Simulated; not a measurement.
# The cost of calculations on Al4As4H14

Al4As4H14 has 22 atoms, and is taken here with a charge of −1 and with spin multiplicity 2. A run at the PBE0-D4/def2-TZVP level (424 basis functions) needed 8.5 s, on one NVIDIA H100 GPU and 2 threads of an AMD EPYC 7R13 (Zen 3).

Neighbour distances: Al–As 2.49 to 2.58 Å, As–H 1.51 Å, Al–H 1.59 Å. Single points, run with an electronic-structure code. Settings: def2-TZVP (424 functions); unrestricted; no search from other starts; density fitting. Each run used one NVIDIA H100 GPU and 2 threads of an AMD EPYC 7R13 (Zen 3).

| Method | Energy (hartree) | Wall time | Notes |
| --- | --- | --- | --- |
| PBE-D4 | −9919.91844 | 6.5 s | started from an earlier run |
| PBE0-D4 | −9920.28733 | 8.5 s |  |

No cost ratio is given, since the runs differ in settings. The highest filled level lies above zero in at least one run, where the extra charge is then held only by the finite basis.

The PBE0-D4 run was launched with `dft run in.yaml --threads 2 --pin off --events-out ev --progress --plain --max-ram 32768MiB --backend cuda --devices 0, --max-vram 18GiB`.

Each time is the wall time of a single run on a host shared with other jobs, which makes it rough. Other jobs may have used the GPU too. The program was a development build of December 2026, and later builds may differ in speed. The results hold for the settings shown, and need not be converged.
